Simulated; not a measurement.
# What HF and r²SCAN cost for GeSiHSBr

GeSiHSBr (SMILES [SiH][Ge](=[S])[Br]) has 5 atoms, and is taken here as neutral and with spin multiplicity 1. A run at the r²SCAN-D4/def2-SVP level (105 basis functions) finished in 8.1 s, on 1 thread of an AMD EPYC (Zen 3).

Neighbour distances: Ge–Br 2.43 Å, Ge–S 2.08 Å, Ge–Si 2.45 Å, Si–H 1.50 Å. Single points, computed with an electronic-structure code. Each one ran with 1 thread of an AMD EPYC (Zen 3).
- r²SCAN-D4 (def2-SVP, 105 functions; no search from other starts): 8.1 s; energy −5338.59798 hartree, HOMO–LUMO gap 1.23 eV
- HF (STO-3G, 55 functions): 2.3 s; energy −5275.74694 hartree

No cost ratio is given, since the runs differ in settings.

The r²SCAN-D4/def2-SVP run was launched with `dft run input.yaml --threads 1 --pin off --max-ram 2610MiB --events-out events.jsonl --progress --plain --runs-dir runs`.

Each time is the wall time of a single run on a host shared with other jobs, which makes it rough. The times of the program are those of a development build of December 2026. Unless noted, its times include a search for a lower state from other starts. The results hold for the settings shown, and need not be converged.
